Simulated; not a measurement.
# How long does PBE0 take for C13H14OS?

C13H14OS has 29 atoms, and is taken here as neutral and with spin multiplicity 3, which need not be its ground state. A run at the PBE0-D4/def2-SVP level (284 basis functions) finished in 64 s, on 4 threads of an Arm Neoverse V2. Every run below took under five minutes.

Neighbour distances include: S–O 1.94 Å, C–S 1.80 to 1.92 Å, C–C 1.39 to 1.40 Å, O–H 0.97 Å. Single points, run with an electronic-structure code. Settings: unrestricted; no search from other starts. Each run used 4 threads of an Arm Neoverse V2.
- PBE-D4 (def2-SVP, 284 functions; started from an earlier run): 44 s; energy −975.58813 hartree
- SVWN5 (def2-mTZVPP, 368 functions; also forces): 41 s; energy −970.68206 hartree, dipole 1.55 D
- PBE0-D4 (def2-SVP, 284 functions): 64 s; energy −975.65595 hartree

No ratio to PBE-D4/def2-SVP is drawn for PBE0-D4/def2-SVP, since the runs differ in settings.

The PBE0-D4/def2-SVP run was launched with `dft run in.yaml --threads 4 --pin off --events-out ev --progress --plain --max-ram 6963MiB`.

Times are wall-clock times, each measured once on a shared host, where other jobs can slow it. The program was a development build of December 2026, and later builds may differ in speed. Results belong to these settings; their convergence is not shown here.
